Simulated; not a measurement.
GeSi48C47: results and run times by method

The system is a supercell of composition GeSi48C47. A run at the HSE06 level (96 atoms, 1×1×1 shifted k mesh) took 59 s, on one NVIDIA H100 GPU and 2 threads of an AMD EPYC 7R13 (Zen 3). Every run below took under five minutes.

Cell: 96 atoms, edges of 9.234, 10.663 and 10.076 Å, angles of 90°, 10.33 Å³ per atom. Single point with forces, populations and analysis of states, computed with an electronic-structure code. Settings: plane waves to 420 eV with PAW; a 1×1×1 shifted k mesh; no spin polarisation; symmetry off. HSE06 took 59 s on one NVIDIA H100 GPU and 2 threads of an AMD EPYC 7R13 (Zen 3). Result: largest force 0.119 eV/Å.

At one k point in this cell, the results of HSE06 may be off.

Starting cell: 96 atoms, edges of 9.234, 10.663 and 10.076 Å, angles of 90°, 10.33 Å³ per atom. Its atoms' positions may differ from those above. Relaxation of the atoms, run with an electronic-structure code. Further output: populations. Settings: plane waves to 420 eV with PAW; a 1×1×1 shifted k mesh; no spin polarisation; symmetry off. PBEsol took 24 s on one NVIDIA H100 GPU and 2 threads of an AMD EPYC 7R13 (Zen 3). Result: gap 2.24 eV.

The HSE06 run was launched with:
    dft run in.yaml --threads 2 --pin off --max-ram 30400MiB --runs-dir r --events-out ev --progress --plain --backend cuda --devices 0, --max-vram 18GiB

Times are wall-clock times, each measured once on a shared host, where other jobs can slow it. Other jobs may have used the GPU too. The times of the program are those of a development build of December 2026. Gaps lie between the cell's highest filled and lowest empty level on the k mesh. The results hold for the settings shown, and need not be converged.
